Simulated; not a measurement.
# What PBE0 and CCSD(T) cost for CH3BMgSi

CH3BMgSi has 7 atoms, and is taken here as neutral and with spin multiplicity 1. A run at the CCSD(T)/def2-TZVP level (149 basis functions) finished in 66 s, on 1 thread of an Intel Xeon at 2.5 GHz (Skylake/Cascade Lake). Every run below took under five minutes.

Neighbour distances include: Mg–Si 2.54 Å, Si–C 1.90 Å, B–Si 1.95 Å, Mg–C 2.27 Å. Single points, computed with an electronic-structure code. Hardware for each run: 1 thread of an Intel Xeon at 2.5 GHz (Skylake/Cascade Lake).

| Method | Basis | Energy (hartree) | Correlation energy (hartree) | HOMO–LUMO gap (eV) | Dipole (D) | Wall time | Notes |
| --- | --- | --- | --- | --- | --- | --- | --- |
| PBE0 | def2-TZVPD (179 functions) | −553.97220 | – | 4.51 | 0.67 | 14 s | also forces |
| CCSD(T) | def2-TZVP (149 functions) | −553.40909 | −0.62818 | – | – | 66 s | 8 frozen orbitals |

No ratio is drawn from the two times, since the runs differ in settings.

The CCSD(T)/def2-TZVP run was launched with `dft run input.yaml --threads 1 --pin off --max-ram 2610MiB --events-out events.jsonl --progress --plain --runs-dir runs`.

Times are wall-clock times, each measured once on a host shared with other jobs, which makes it rough. The times of the program are those of a development build of December 2026. Unless noted, its times include a search for a lower state from other starts. Results belong to these settings; their convergence is not shown here.
